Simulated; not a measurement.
# Timings for B7N: PBE, PBE0 and more

B7N has 8 atoms, and is taken here with a charge of +1 and with spin multiplicity 2. A run at the PBE0-D4/def2-TZVP level (248 basis functions) took 9.0 s, on 4 threads of an Intel Xeon Platinum 8259CL (Cascade Lake). Every run below took under a minute.

Neighbour distances: B–N 1.37 to 1.60 Å, B–B 1.54 to 1.77 Å. Single points, run with an electronic-structure code. Settings: def2-TZVP (248 functions); unrestricted; no search from other starts. Each one ran with 4 threads of an Intel Xeon Platinum 8259CL (Cascade Lake).

| Method | Energy (hartree) | Wall time | Notes |
| --- | --- | --- | --- |
| PBE-D4 | −227.98532 | 6.0 s | started from an earlier run |
| B97M-V | −228.40812 | 14 s | started from an earlier run |
| PBE0-D4 | −228.00298 | 9.0 s |  |

No ratio to PBE-D4 is drawn for B97M-V or PBE0-D4, because of different settings or a start from an earlier run.

The PBE0-D4 run was launched with `dft run in.yaml --threads 4 --pin off --events-out ev --progress --plain --max-ram 4787MiB`.

Times are wall-clock times, each measured once on a shared host, where other jobs can slow it. The times of the program are those of a development build of December 2026. Results belong to these settings; their convergence is not shown here.
